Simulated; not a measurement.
What PBE and CCSD(T) cost for B2H5O2

B2H5O2 has 9 atoms, and is taken here with a charge of +1 and with spin multiplicity 1. A run at the CCSD(T)/def2-TZVPP level (194 basis functions) took 49 s, on 2 threads of an Arm Neoverse V2.

Neighbour distances: B–O 1.31 to 1.51 Å, B–B 1.69 Å, O–H 0.96 to 0.97 Å, B–H 1.19 Å. Single points, run with an electronic-structure code. Settings: def2-TZVPP (194 functions). Each one ran with 2 threads of an Arm Neoverse V2.

Method     Energy (hartree)  Correlation energy (hartree)  HOMO–LUMO gap (eV)  Wall time  Notes
PBE-D4     −202.73779        –                             –                   1.6 s
r²SCAN-D4  −202.87641        –                             –                   3.0 s
B3LYP-D4   −203.00896        –                             –                   2.1 s
PBE0-D4    −202.75496        –                             7.21                2.2 s
ωB97M-V    −202.91068        –                             –                   7.0 s
CCSD(T)    −202.59420        −0.71676                      –                   49 s       4 frozen orbitals

At the same numerical settings on the same kind of machine, r²SCAN-D4 took about 1.8 times as long as PBE-D4, ωB97M-V about 4.4 times and CCSD(T) about 30 times.

The CCSD(T) run was launched with:
    dft run in.yaml --threads 2 --pin off --events-out ev --progress --plain --max-ram 4352MiB

Each time is the wall time of a single run on a shared host, where other jobs can slow it. The times of the program are those of a development build of December 2026. Unless noted, its times include a search for a lower state from other starts. The results hold for the settings shown, and need not be converged.
